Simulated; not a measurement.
# CaB4O7: results and run times by method

The system is a periodic cell of composition CaB4O7. A run at the r²SCAN level (24 atoms, 3×6×6 k mesh) took 2.8 min, on 1 thread of an Arm Neoverse V1. Every run below took under five minutes.

Cell: 24 atoms, space group Pmn2_1, edges of 10.562, 4.358 and 4.183 Å, angles of 90°, 8.02 Å³ per atom. Single points with forces, stress, populations and field gradients, computed with an electronic-structure code. Settings: a 3×6×6 k mesh; no spin polarisation. Hardware for each run: 1 thread of an Arm Neoverse V1.
- PBE (plane waves to 420 eV with PAW): 99 s; gap 6.46 eV, pressure 6.8 GPa, largest force 0.284 eV/Å
- r²SCAN (plane waves to 500 eV with PAW): 2.8 min; gap 7.13 eV, pressure 1.0 GPa, largest force 0.083 eV/Å

No ratio is drawn from the two times, since the runs differ in settings.

The r²SCAN run was launched with `dft run input.yaml --threads 1 --pin off --max-ram 2560MiB --backend cpu --events-out ev --progress --plain --runs-dir out`.

Each time is the wall time of a single run on a host shared with other jobs, which makes it rough. The program was a development build of December 2026, and later builds may differ in speed. Gaps are read on the k mesh, which can miss the band edges. Results belong to these settings; their convergence is not shown here.
